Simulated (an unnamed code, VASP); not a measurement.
# Mg13Zn3O16: results and run times by method

The system is a periodic cell of composition Mg13Zn3O16. A run at the HSE06 level (128 atoms, 1×1×1 k mesh) took 35 s in the unnamed code, on one NVIDIA GB200 GPU and 8 threads of an Arm Neoverse V2.

Cell: 128 atoms, space group P1, edges of 11.948 Å, angles of 60°, 9.42 Å³ per atom. Single points with forces, populations and analysis of states, run with the unnamed code. Settings: a 1×1×1 k mesh; no spin polarisation. Each run used one NVIDIA GB200 GPU and 8 threads of an Arm Neoverse V2.

| Method | Basis | Gap (eV) | Largest force (eV/Å) | Wall time |
| --- | --- | --- | --- | --- |
| r²SCAN | PAW, 500 eV | 4.13 | 0.069 | 5.4 s |
| HSE06 | PAW, 420 eV | 5.25 | 0.084 | 35 s |

No ratio is drawn from the two times, since the runs differ in settings.

The cell is the same as above. Single points with forces and stress, run with VASP 6.6.1. Settings: no spin polarisation.

| Method | Basis | k mesh | Gap (eV) | Pressure (GPa) | Largest force (eV/Å) | Hardware |
| --- | --- | --- | --- | --- | --- | --- |
| PBEsol | PAW (Mg, O, Zn), 600 eV | 1×1×1 shifted | 4.13 | −0.4 | 0.087 | 4 MPI ranks, Intel Xeon Platinum 8259CL (Cascade Lake) |
| r²SCAN | PAW (Mg, O, Zn), 660 eV | 1×1×1 | 4.11 | −1.8 | 0.178 | 4 MPI ranks, AMD EPYC 7R13 (Zen 3) |

The HSE06 run was launched with `dft run in.yaml --threads 8 --pin off --max-ram 118750MiB --runs-dir r --events-out ev --progress --plain --backend cuda --devices 0, --max-vram 170GiB`.

Each time is the wall time of a single run on a shared host, where other jobs can slow it. Other jobs may have used the GPU too. The unnamed code was a development build of December 2026, and later builds may differ in speed. Gaps are read on the k mesh, which can miss the band edges. The results hold for the settings shown, and need not be converged.
